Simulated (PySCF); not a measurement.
The cost of calculations on C7H12AlN

C7H12AlN (SMILES C[CH2][AlH2-][n+]1ccccc1) has 21 atoms, and is taken here as neutral and with spin multiplicity 1. An NMR calculation at the PBE0/pcSseg-1 level (220 basis functions) needed 40 s in PySCF, on 1 thread of an Arm Neoverse V1. Every run below took under a minute.

Neighbour distances include: Al–N 2.05 Å, Al–C 1.99 Å, C–N 1.34 Å, C–C 1.39 to 1.53 Å. NMR calculations, run with PySCF 2.14.0 (with in-house routines). Settings: pcSseg-1 (220 functions); density fitting. Each one ran with 1 thread of an Arm Neoverse V1.

Method    Mean C shielding (ppm)  Mean H shielding (ppm)  HOMO–LUMO gap (eV)  Wall time  Notes
PBE0      79.4                    26.88                   5.20                40 s       continuum solvent, dimethylsulfoxide
mPW1PW91  79.1                    26.99                   4.33                38 s

No cost ratio is given, since the runs differ in settings.

Each time is the wall time of a single run on a shared host, where other jobs can slow it. The results hold for the settings shown, and need not be converged.
